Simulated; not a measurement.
# C6H9ClSi at 3 levels of theory: results, times and hardware

C6H9ClSi (SMILES C#CC1CC[Si]1(C)Cl) has 17 atoms, and is taken here as neutral and with spin multiplicity 1. A run at the CCSD(T)/def2-SVP level (165 basis functions) took 67 s, on 4 threads of an Arm Neoverse V1.

Neighbour distances: Si–Cl 2.09 Å, Si–C 1.87 to 1.91 Å, C–C 1.21 to 1.57 Å, C–H 1.07 to 1.10 Å. Single points, run with an electronic-structure code. Hardware for each run: 4 threads of an Arm Neoverse V1.

| Method | Basis | Energy (hartree) | Correlation energy (hartree) | Wall time | Notes |
| --- | --- | --- | --- | --- | --- |
| MP2 | def2-TZVPP (396 functions) | −982.27257 | −1.29014 | 20 s | 16 frozen orbitals |
| CCSD(T) | def2-SVP (165 functions) | −981.61278 | −1.14892 | 67 s | 16 frozen orbitals |

No cost ratio is given, since the runs differ in settings.

Another geometry was used too. Neighbour distances: Si–Cl 2.03 Å, Si–C 1.90 to 1.94 Å, C–C 1.20 to 1.55 Å, C–H 1.05 to 1.09 Å. Single point, computed with an electronic-structure code. Settings: def2-SVP (165 functions); no search from other starts. r²SCAN-D4 took 3.6 s on 4 threads of an Arm Neoverse V1. Result: energy −983.12731 hartree.

The CCSD(T)/def2-SVP run was launched with `dft run input.yaml --threads 4 --pin off --max-ram 7830MiB --events-out events.jsonl --progress --plain --runs-dir runs`.

Times are wall-clock times, each measured once on a shared host, where other jobs can slow it. The program was a development build of December 2026, and later builds may differ in speed. Unless noted, its times include a search for a lower state from other starts. Results belong to these settings; their convergence is not shown here.
